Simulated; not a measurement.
# Timings for MoSe2: PBE, HSE06 and more

The system is a crystal of composition MoSe2. A run at the HSE06 level (3 atoms, 6×6×6 k mesh) needed 42 s, on 2 threads of an Arm Neoverse V2.

Cell: 3 atoms, space group Fm-3m, edges of 4.376 Å, angles of 60°, 19.75 Å³ per atom. Single points with forces and stress, run with an electronic-structure code. Settings: no spin polarisation. Hardware for each run: 2 threads of an Arm Neoverse V2.
- PBE (plane waves to 420 eV with PAW; 8×8×8 mesh; also bands on a path): 2.2 s; no gap, pressure 0.2 GPa
- r²SCAN (plane waves to 500 eV with PAW; 8×8×8 mesh; also bands on a path): 4.5 s; no gap, pressure −0.7 GPa
- HSE06 (plane waves to 420 eV with PAW; 6×6×6 mesh): 42 s; no gap, pressure −3.9 GPa

No ratio to PBE is drawn for r²SCAN or HSE06, since the runs differ in settings.

Starting cell: 3 atoms, space group Fm-3m, edges of 4.388 Å, angles of 60°, 19.91 Å³ per atom. Relaxation of cell and atoms, run with an electronic-structure code. Further output: fields on a grid. Settings: plane waves to 500 eV with PAW; a 6×6×6 k mesh; no spin polarisation. r²SCAN took 9.5 s on 2 threads of an Arm Neoverse V2. Result: relaxed volume 19.75 Å³/atom, no gap.

The HSE06 run was launched with `dft run input.yaml --threads 2 --pin off --max-ram 2211MiB --backend cpu --events-out ev --progress --plain --runs-dir out`.

Times are wall-clock times, each measured once on a host shared with other jobs, which makes it rough. The times of the program are those of a development build of December 2026. The results hold for the settings shown, and need not be converged.
